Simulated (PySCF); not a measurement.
# C5H6F2O: results and run times by method

C5H6F2O (SMILES FC(F)C=CC1CO1) has 14 atoms, and is taken here as neutral and with spin multiplicity 1. An NMR calculation at the PBE0/pcSseg-1 level (166 basis functions) took 24 s in PySCF, on 1 thread of an Arm Neoverse V1. Every run below took under a minute.

Neighbour distances: C–F 1.36 to 1.37 Å, C–O 1.39 to 1.40 Å, C–C 1.33 to 1.50 Å, C–H 1.08 to 1.10 Å. NMR calculations, computed with PySCF 2.14.0 (with in-house routines). Settings: density fitting. Each one ran with 1 thread of an Arm Neoverse V1.

| Method | Basis | Mean C shielding (ppm) | Mean H shielding (ppm) | HOMO–LUMO gap (eV) | Wall time | Notes |
| --- | --- | --- | --- | --- | --- | --- |
| KT3 | pcseg-1 (142 functions) | 97.5 | 27.27 | 4.94 | 23 s |  |
| PBE0 | pcSseg-1 (166 functions) | 87.7 | 26.97 | 7.06 | 24 s | also field gradients and fields on a grid |

No cost ratio is given, since the runs differ in settings.

Times are wall-clock times, each measured once on a shared host, where other jobs can slow it. Results belong to these settings; their convergence is not shown here.
